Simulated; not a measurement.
# SnH2O2Br2 at 11 levels of theory: results, times and hardware

SnH2O2Br2 (SMILES [OH][Sn]([OH])([Br])[Br]) has 7 atoms, and is taken here as neutral and with spin multiplicity 1. A run at the CCSD(T)/def2-TZVPP level (236 basis functions) needed 8.2 min, on 4 threads of an Arm Neoverse V2. Every run below took under ten minutes.

Neighbour distances: Sn–Br 2.44 to 2.45 Å, Sn–O 1.93 to 1.94 Å, O–H 0.96 Å. Single points, run with an electronic-structure code. Settings: core potential. Hardware for each run: 4 threads of an Arm Neoverse V2.

| Method | Basis | Energy (hartree) | Correlation energy (hartree) | HOMO–LUMO gap (eV) | Dipole (D) | Wall time | Notes |
| --- | --- | --- | --- | --- | --- | --- | --- |
| LDA | def2-TZVPP (236 functions) | −5505.94989 | – | 3.82 | – | 1.6 s |  |
| BLYP-D4 | def2-TZVPP (236 functions) | −5514.46476 | – | 3.85 | – | 2.6 s |  |
| B97M-V | def2-TZVPP (236 functions) | −5513.50533 | – | 4.71 | – | 12 s |  |
| r²SCAN-D4 | def2-TZVPP (236 functions) | −5514.45979 | – | 4.52 | 1.72 | 6.5 s | also forces |
| HSE06-D4 | def2-TZVPP (236 functions) | −5513.73369 | – | 5.43 | – | 6.5 s |  |
| PBE0-D4 | def2-TZVPP (236 functions) | −5513.73285 | – | 6.20 | – | 6.0 s |  |
| ωB97X-V | def2-TZVPP (236 functions) | −5513.93367 | – | 10.65 | – | 13 s |  |
| B2PLYP | def2-TZVPP (236 functions) | −5513.40735 | – | – | – | 8.5 s | 24 frozen orbitals |
| MP2 | def2-QZVPP (434 functions) | −5511.63624 | −2.23754 | – | – | 30 s | 24 frozen orbitals |
| RPA@PBE | def2-TZVPP (236 functions) | −5511.16885 | −1.96250 | – | – | 8.0 s | 24 frozen orbitals |
| CCSD(T) | def2-TZVPP (236 functions) | −5510.68151 | −1.39233 | – | – | 8.2 min | 24 frozen orbitals |

With matching settings and hardware, B2PLYP/def2-TZVPP took about 5.5 times as long as LDA/def2-TZVPP, RPA@PBE/def2-TZVPP about 5.2 times and CCSD(T)/def2-TZVPP about 320 times. No ratio to LDA/def2-TZVPP is drawn for r²SCAN-D4/def2-TZVPP or MP2/def2-QZVPP, since the runs differ in settings.

The CCSD(T)/def2-TZVPP run was launched with `dft run in.yaml --threads 4 --pin off --events-out ev --progress --plain --max-ram 11315MiB`.

Times are wall-clock times, each measured once on a host shared with other jobs, which makes it rough. The times of the program are those of a development build of December 2026. Unless noted, its times include a search for a lower state from other starts. Results belong to these settings; their convergence is not shown here.
